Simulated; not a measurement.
# How long does r²SCAN take for C3H4AlGa?

C3H4AlGa has 9 atoms, and is taken here as neutral and with spin multiplicity 1. A run at the r²SCAN-D4/def2-SVP level (112 basis functions) took 7.9 s, on 2 threads of an Intel Xeon at 2.5 GHz (Skylake/Cascade Lake).

Neighbour distances include: Ga–Al 2.86 Å, Ga–C 2.24 Å, Al–C 1.97 Å, C–C 1.39 to 1.43 Å. Single points, run with an electronic-structure code. Hardware for each run: 2 threads of an Intel Xeon at 2.5 GHz (Skylake/Cascade Lake).

| Method | Basis | Energy (hartree) | Wall time | Notes |
| --- | --- | --- | --- | --- |
| r²SCAN-D4 | def2-SVP (112 functions) | −2283.42649 | 7.9 s | no search from other starts |
| HF | STO-3G (46 functions) | −2254.27342 | 13 s |  |

No ratio is drawn from the two times, since the runs differ in settings. A busy host probably lengthened the run of HF/STO-3G.

The r²SCAN-D4/def2-SVP run was launched with `dft run input.yaml --threads 2 --pin off --max-ram 4350MiB --events-out events.jsonl --progress --plain --runs-dir runs`.

Times are wall-clock times, each measured once on a host shared with other jobs, which makes it rough. The program was a development build of December 2026, and later builds may differ in speed. Unless noted, its times include a search for a lower state from other starts. The results hold for the settings shown, and need not be converged.
